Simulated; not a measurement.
# How long does r²SCAN take for Ga2H2Cl2F2?

Ga2H2Cl2F2 has 8 atoms, and is taken here as neutral and with spin multiplicity 1. A run at the r²SCAN-D4/def2-SVP level (138 basis functions) took 3.6 s, on 2 threads of an Arm Neoverse V2.

Neighbour distances: Ga–Cl 2.77 Å, Ga–F 2.02 to 2.12 Å, Cl–H 1.28 Å. No bond of normal length joins GaH2Cl2F and GaF, which come within 1.77 Å. Single points, run with an electronic-structure code. Each one ran with 2 threads of an Arm Neoverse V2.

| Method | Basis | Energy (hartree) | HOMO–LUMO gap (eV) | Wall time | Notes |
| --- | --- | --- | --- | --- | --- |
| r²SCAN-D4 | def2-SVP (138 functions) | −4970.04598 | 4.58 | 3.6 s | no search from other starts |
| HF | STO-3G (66 functions) | −4907.99792 | – | 9.9 s |  |

No cost ratio is given, since the runs differ in settings.

The r²SCAN-D4/def2-SVP run was launched with `dft run input.yaml --threads 2 --pin off --max-ram 6090MiB --events-out events.jsonl --progress --plain --runs-dir runs`.

Each time is the wall time of a single run on a host shared with other jobs, which makes it rough. The times of the program are those of a development build of December 2026. Unless noted, its times include a search for a lower state from other starts. Results belong to these settings; their convergence is not shown here.
